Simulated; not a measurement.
# CHAlO2: results and run times by method

CHAlO2 (SMILES O=[C-][Al+][OH]) has 5 atoms, and is taken here as neutral and with spin multiplicity 3, which need not be its ground state. A run at the r²SCAN-D4/def2-SVP level (65 basis functions) finished in 1.2 s, on 1 thread of an AMD EPYC 9R45 (Zen 5). Every run below took under ten seconds.

Neighbour distances: Al–O 1.65 Å, Al–C 1.94 Å, C–O 1.19 Å, O–H 0.95 Å. Single points, run with an electronic-structure code. Settings: unrestricted. Each one ran with 1 thread of an AMD EPYC 9R45 (Zen 5).

| Method | Basis | Energy (hartree) | Wall time | Notes |
| --- | --- | --- | --- | --- |
| r²SCAN-D4 | def2-SVP (65 functions) | −431.18161 | 1.2 s | no search from other starts |
| HF | STO-3G (25 functions) | −424.50880 | 0.32 s |  |

No cost ratio is given, since the runs differ in settings.

The r²SCAN-D4/def2-SVP run was launched with `dft run input.yaml --threads 1 --pin off --max-ram 2610MiB --events-out events.jsonl --progress --plain --runs-dir runs`.

Each time is the wall time of a single run on a shared host, where other jobs can slow it. The program was a development build of December 2026, and later builds may differ in speed. Unless noted, its times include a search for a lower state from other starts. Results belong to these settings; their convergence is not shown here.
